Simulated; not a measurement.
How long does CCSD(T) take for CHFGaZn?

CHFGaZn has 5 atoms, and is taken here as neutral and with spin multiplicity 2. A run at the CCSD(T)/def2-SVP level (96 basis functions) took 65 s, on 2 threads of an Arm Neoverse V2.

Neighbour distances include: Zn–Ga 2.91 Å, Ga–F 2.03 Å, Zn–F 1.95 Å, Ga–C 2.09 Å. Single points, computed with an electronic-structure code. Settings: unrestricted. Hardware for each run: 2 threads of an Arm Neoverse V2.

Method   Basis                       Energy (hartree)  Correlation energy (hartree)  Dipole (D)  Wall time  Notes
PBE0     def2-TZVPD (191 functions)  −3842.15107       –                             2.15        26 s       also forces
MP2      def2-TZVPP (188 functions)  −3840.35411       −1.39899                      –           89 s       16 frozen orbitals
CCSD(T)  def2-SVP (96 functions)     −3839.15546       −0.86283                      –           65 s       16 frozen orbitals

No ratio to PBE0/def2-TZVPD is drawn for MP2/def2-TZVPP or CCSD(T)/def2-SVP, since the runs differ in settings. ⟨S²⟩ of the unrestricted determinant reaches 1.55, against 0.75 for a pure spin state.

The CCSD(T)/def2-SVP run was launched with:
    dft run input.yaml --threads 2 --pin off --max-ram 4350MiB --events-out events.jsonl --progress --plain --runs-dir runs

Times are wall-clock times, each measured once on a host shared with other jobs, which makes it rough. The times of the program are those of a development build of December 2026. Unless noted, its times include a search for a lower state from other starts. Results belong to these settings; their convergence is not shown here.
